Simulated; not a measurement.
# The cost of calculations on HTeO2

HTeO2 has 4 atoms, and is taken here with a charge of −1 and with spin multiplicity 1. A run at the CCSD(T)/def2-TZVPPD level (156 basis functions) needed 79 s, on 2 threads of an Arm Neoverse V1. Every run below took under five minutes.

Neighbour distances: Te–O 2.20 Å, O–O 1.32 Å, Te–H 1.67 Å. Single points, computed with an electronic-structure code. Settings: def2-TZVPPD (156 functions); core potential. Hardware for each run: 2 threads of an Arm Neoverse V1.
- PBE-D4: 2.2 s; energy −418.91164 hartree
- r²SCAN-D4: 4.1 s; energy −419.08323 hartree
- B3LYP-D4: 2.6 s; energy −419.14434 hartree
- PBE0-D4: 2.5 s; energy −418.89438 hartree, HOMO–LUMO gap 2.63 eV
- ωB97M-V: 11 s; energy −418.96244 hartree
- CCSD(T) (6 frozen orbitals): 79 s; energy −418.20975 hartree, correlation energy −1.00635 hartree

At the same numerical settings on the same kind of machine, r²SCAN-D4 took about 1.8 times as long as PBE-D4, ωB97M-V about 4.8 times and CCSD(T) about 36 times.

The CCSD(T) run was launched with `dft run in.yaml --threads 2 --pin off --events-out ev --progress --plain --max-ram 4352MiB`.

Each time is the wall time of a single run on a host shared with other jobs, which makes it rough. The program was a development build of December 2026, and later builds may differ in speed. Unless noted, its times include a search for a lower state from other starts. Results belong to these settings; their convergence is not shown here.
